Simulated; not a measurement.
# What PBE and PBE-QIDH cost for Zn2Se2

Zn2Se2 has 4 atoms, and is taken here as neutral and with spin multiplicity 3, which need not be its ground state. A run at the PBE-QIDH/def2-TZVP level (192 basis functions) needed 36 s, on 4 threads of an Arm Neoverse N1, building on an earlier run. Every run below took under a minute.

Neighbour distances: Zn–Se 2.41 Å, Zn–Zn 3.01 Å. Single points, computed with an electronic-structure code. Settings: unrestricted; no search from other starts. Hardware for each run: 4 threads of an Arm Neoverse N1.

| Method | Basis | Energy (hartree) | Wall time | Notes |
| --- | --- | --- | --- | --- |
| PBE-D4 | def2-TZVP (192 functions) | −8360.71212 | 11 s | started from an earlier run |
| r²SCAN-D4 | def2-TZVP (192 functions) | −8361.90722 | 26 s | started from an earlier run |
| HF | STO-3G (72 functions) | −8262.18015 | 38 s |  |
| HSE06-D4 | def2-TZVP (192 functions) | −8360.89516 | 22 s | started from an earlier run |
| PBE0-D4 | def2-TZVP (192 functions) | −8360.89057 | 21 s | started from an earlier run |
| PBE-QIDH | def2-TZVP (192 functions) | −8359.68788 | 36 s | 36 frozen orbitals; started from an earlier run |

No ratio to PBE-D4/def2-TZVP is drawn for the higher levels, because of a start from an earlier run. ⟨S²⟩ of the unrestricted determinant reaches 3.27, against 2.00 for a pure spin state.

The PBE-QIDH/def2-TZVP run was launched with `dft run in.yaml --threads 4 --pin off --events-out ev --progress --plain --max-ram 4787MiB`.

Times are wall-clock times, each measured once on a shared host, where other jobs can slow it. The times of the program are those of a development build of December 2026. The results hold for the settings shown, and need not be converged.
